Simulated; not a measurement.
# What PBE and PBE0 cost for Ga3P3H6F6

Ga3P3H6F6 has 18 atoms, and is taken here with a charge of −1 and with spin multiplicity 2. A run at the PBE0-D4/def2-SVP level (264 basis functions) took 79 s, on 4 threads of an Arm Neoverse V2. Every run below took under five minutes.

Neighbour distances: Ga–P 2.36 to 2.39 Å, Ga–F 1.75 to 1.80 Å, P–H 1.41 to 1.42 Å. Single points, run with an electronic-structure code. Settings: def2-SVP (264 functions); unrestricted; no search from other starts. Hardware for each run: 4 threads of an Arm Neoverse V2.

| Method | Energy (hartree) | Wall time | Notes |
| --- | --- | --- | --- |
| PBE-D4 | −7398.24857 | 40 s | started from an earlier run |
| PBE0-D4 | −7398.45274 | 79 s |  |

No ratio is drawn from the two times, since the runs differ in settings. The highest filled level lies above zero in at least one run, where the extra charge is then held only by the finite basis.

The PBE0-D4 run was launched with `dft run in.yaml --threads 4 --pin off --events-out ev --progress --plain --max-ram 6963MiB`.

Each time is the wall time of a single run on a shared host, where other jobs can slow it. The times of the program are those of a development build of December 2026. Results belong to these settings; their convergence is not shown here.
